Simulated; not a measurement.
The cost of calculations on C22H24N6Si2

C22H24N6Si2 has 54 atoms, and is taken here with a charge of +1 and with spin multiplicity 2. A run at the PBE0-D4/def2-TZVP level (1086 basis functions) finished in 17 s, on one NVIDIA H100 GPU and 2 threads of an AMD EPYC 7R13 (Zen 3). Every run below took under a minute.

Neighbour distances: Si–C 1.85 to 1.88 Å, C–N 1.32 to 1.35 Å, C–C 1.23 to 1.47 Å, C–H 1.10 Å. Single points, computed with an electronic-structure code. Settings: def2-TZVP (1086 functions); unrestricted; no search from other starts; density fitting. Each one ran with one NVIDIA H100 GPU and 2 threads of an AMD EPYC 7R13 (Zen 3).

Method   Energy (hartree)  Wall time  Notes
PBE-D4   −1758.74774       21 s       started from an earlier run
B97M-V   −1760.31851       22 s       started from an earlier run
PBE0-D4  −1758.85292       17 s

No ratio to PBE-D4 is drawn for B97M-V or PBE0-D4, because of different settings or a start from an earlier run.

The PBE0-D4 run was launched with:
    dft run in.yaml --threads 2 --pin off --events-out ev --progress --plain --max-ram 22528MiB --backend cuda --devices 0, --max-vram 18GiB

Times are wall-clock times, each measured once on a shared host, where other jobs can slow it. Other jobs may have used the GPU too. The times of the program are those of a development build of December 2026. Results belong to these settings; their convergence is not shown here.
